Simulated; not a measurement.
# How long does CCSD(T) take for CH4AlMg?

CH4AlMg (SMILES [CH2-][Mg][AlH2]) has 7 atoms, and is taken here with a charge of −1 and with spin multiplicity 1. A run at the CCSD(T)/def2-TZVPPD level (188 basis functions) needed 60 s, on 2 threads of an Arm Neoverse V1. Every run below took under five minutes.

Neighbour distances: Mg–Al 2.70 Å, Mg–C 1.99 Å, Al–H 1.63 Å, C–H 1.10 Å. Single points, run with an electronic-structure code. Settings: def2-TZVPPD (188 functions). Each run used 2 threads of an Arm Neoverse V1.

| Method | Energy (hartree) | Correlation energy (hartree) | HOMO–LUMO gap (eV) | Wall time | Notes |
| --- | --- | --- | --- | --- | --- |
| PBE-D4 | −482.66142 | – | – | 2.7 s |  |
| r²SCAN-D4 | −482.89276 | – | – | 5.5 s |  |
| B3LYP-D4 | −483.03416 | – | – | 3.1 s |  |
| PBE0-D4 | −482.69957 | – | 1.63 | 2.7 s |  |
| ωB97M-V | −482.90117 | – | – | 11 s |  |
| CCSD(T) | −482.18802 | −0.54878 | – | 60 s | 7 frozen orbitals |

On like hardware and at like settings, r²SCAN-D4 took about 2.1 times as long as PBE-D4, ωB97M-V about 4.0 times and CCSD(T) about 22 times. The highest filled level lies above zero in at least one run, where the extra charge is then held only by the finite basis.

The CCSD(T) run was launched with `dft run in.yaml --threads 2 --pin off --events-out ev --progress --plain --max-ram 4352MiB`.

Times are wall-clock times, each measured once on a host shared with other jobs, which makes it rough. The program was a development build of December 2026, and later builds may differ in speed. Unless noted, its times include a search for a lower state from other starts. The results hold for the settings shown, and need not be converged.
